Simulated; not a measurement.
# How long does HSE06 take for InAlAs2?

The system is a crystal of composition InAlAs2. A run at the HSE06 level (8 atoms, 4×4×4 k mesh) took 2.1 min, on one NVIDIA H100 GPU and 2 threads of an AMD EPYC 7R13 (Zen 3). Every run below took under five minutes.

Cell: 8 atoms, space group I-42d, edges of 7.194 Å, angles of 131.7°, 131.7° and 70.8°, 25.44 Å³ per atom. Single points with forces, stress and bands on a path, run with an electronic-structure code. Settings: no spin polarisation.

| Method | Basis | k mesh | Gap (eV) | Pressure (GPa) | Largest force (eV/Å) | Wall time | Hardware | Notes |
| --- | --- | --- | --- | --- | --- | --- | --- | --- |
| PBE | PAW, 420 eV | 6×6×6 | 0.78 | 2.0 | 0.043 | 29 s | 2 threads, AMD EPYC 7R13 (Zen 3) | also fields on a grid |
| r²SCAN | PAW, 500 eV | 6×6×6 | 1.30 | 0.0 | 0.000 | 27 s | 2 threads, AMD EPYC 7R13 (Zen 3) |  |
| HSE06 | PAW, 420 eV | 4×4×4 | 1.57 | 0.0 | 0.040 | 2.1 min | 1 × NVIDIA H100 + 2 threads, AMD EPYC 7R13 (Zen 3) |  |
| PBE0 | PAW, 420 eV | 4×4×4 | 2.16 | −0.1 | 0.051 | 2.0 min | 1 × NVIDIA H100 + 2 threads, AMD EPYC 7R13 (Zen 3) |  |

No ratio to PBE is drawn for r²SCAN, HSE06 or PBE0, since the runs differ in hardware or settings.

Starting cell: 8 atoms, space group I-42d, edges of 7.269 Å, angles of 131.7°, 131.7° and 70.7°, 26.25 Å³ per atom. Relaxation of cell and atoms, run with an electronic-structure code. Settings: plane waves to 500 eV with PAW; a 6×6×6 k mesh; no spin polarisation. r²SCAN took 1.7 min on 2 threads of an AMD EPYC 7R13 (Zen 3). Result: relaxed volume 25.44 Å³/atom, gap 1.30 eV.

The r²SCAN (relaxation) run was launched with `dft run input.yaml --threads 2 --pin off --max-ram 29491MiB --backend cpu --events-out ev --progress --plain --runs-dir out`.

Times are wall-clock times, each measured once on a host shared with other jobs, which makes it rough. Other jobs may have used the GPU too. The program was a development build of December 2026, and later builds may differ in speed. Gaps are read on the k mesh, which can miss the band edges. The results hold for the settings shown, and need not be converged.
